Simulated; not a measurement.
What LDA and CCSD(T) cost for C2H9NOSi

C2H9NOSi (SMILES NC([SiH3])CO) has 14 atoms, and is taken here as neutral and with spin multiplicity 1. A run at the CCSD(T)/def2-TZVPP level (292 basis functions) needed 6.1 min, on 4 threads of an Arm Neoverse V1. Every run below took under ten minutes.

Neighbour distances include: Si–C 1.89 Å, C–O 1.42 Å, C–N 1.46 Å, C–C 1.52 Å. Single points, computed with an electronic-structure code. Each one ran with 4 threads of an Arm Neoverse V1.

Method     Basis                       Energy (hartree)  Correlation energy (hartree)  HOMO–LUMO gap (eV)  Dipole (D)  Wall time  Notes
LDA        def2-TZVPP (292 functions)  −498.25095        –                             5.06                –           2.7 s
revPBE-D4  def2-TZVPP (292 functions)  −501.07485        –                             5.19                –           3.6 s
B97M-V     def2-TZVPP (292 functions)  −501.06488        –                             5.79                –           13 s
r²SCAN-D4  def2-TZVPP (292 functions)  −501.02796        –                             6.00                2.20        8.0 s      also forces
HSE06-D4   def2-TZVPP (292 functions)  −500.79657        –                             6.63                –           7.0 s
PBE0-D4    def2-TZVPP (292 functions)  −500.81532        –                             7.41                –           6.5 s
ωB97X-V    def2-TZVPP (292 functions)  −501.06396        –                             11.77               –           13 s
PBE-QIDH   def2-TZVPP (292 functions)  −500.69504        –                             –                   –           11 s       9 frozen orbitals
MP2        def2-QZVPP (568 functions)  −500.31628        −1.00141                      –                   –           53 s       9 frozen orbitals
RPA@PBE    def2-TZVPP (292 functions)  −500.78967        −1.55340                      –                   –           9.5 s      9 frozen orbitals
CCSD(T)    def2-TZVPP (292 functions)  −500.31752        −1.02182                      –                   –           6.1 min    9 frozen orbitals

At the same numerical settings on the same kind of machine, PBE-QIDH/def2-TZVPP took about 4.1 times as long as LDA/def2-TZVPP, RPA@PBE/def2-TZVPP about 3.5 times and CCSD(T)/def2-TZVPP about 140 times. No ratio to LDA/def2-TZVPP is drawn for r²SCAN-D4/def2-TZVPP or MP2/def2-QZVPP, since the runs differ in settings.

The CCSD(T)/def2-TZVPP run was launched with:
    dft run in.yaml --threads 4 --pin off --events-out ev --progress --plain --max-ram 10444MiB

Each time is the wall time of a single run on a host shared with other jobs, which makes it rough. The times of the program are those of a development build of December 2026. Unless noted, its times include a search for a lower state from other starts. Results belong to these settings; their convergence is not shown here.
